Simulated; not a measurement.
# Timings for CH4AlBNa: HF and r²SCAN

CH4AlBNa has 8 atoms, and is taken here as neutral and with spin multiplicity 2. A run at the r²SCAN-D4/def2-SVP level (81 basis functions) took 6.0 s, on 1 thread of an Arm Neoverse V1. Every run below took under ten seconds.

Neighbour distances include: Na–Al 2.86 Å, Al–C 2.00 Å, B–C 1.37 Å, Al–H 1.59 Å. Single points, run with an electronic-structure code. Settings: unrestricted. Hardware for each run: 1 thread of an Arm Neoverse V1.
- r²SCAN-D4 (def2-SVP, 81 functions; no search from other starts): 6.0 s; energy −469.70879 hartree
- HF (STO-3G, 32 functions): 0.58 s; energy −462.78381 hartree

No cost ratio is given, since the runs differ in settings.

The r²SCAN-D4/def2-SVP run was launched with `dft run input.yaml --threads 1 --pin off --max-ram 2610MiB --events-out events.jsonl --progress --plain --runs-dir runs`.

Each time is the wall time of a single run on a shared host, where other jobs can slow it. The times of the program are those of a development build of December 2026. Unless noted, its times include a search for a lower state from other starts. The results hold for the settings shown, and need not be converged.
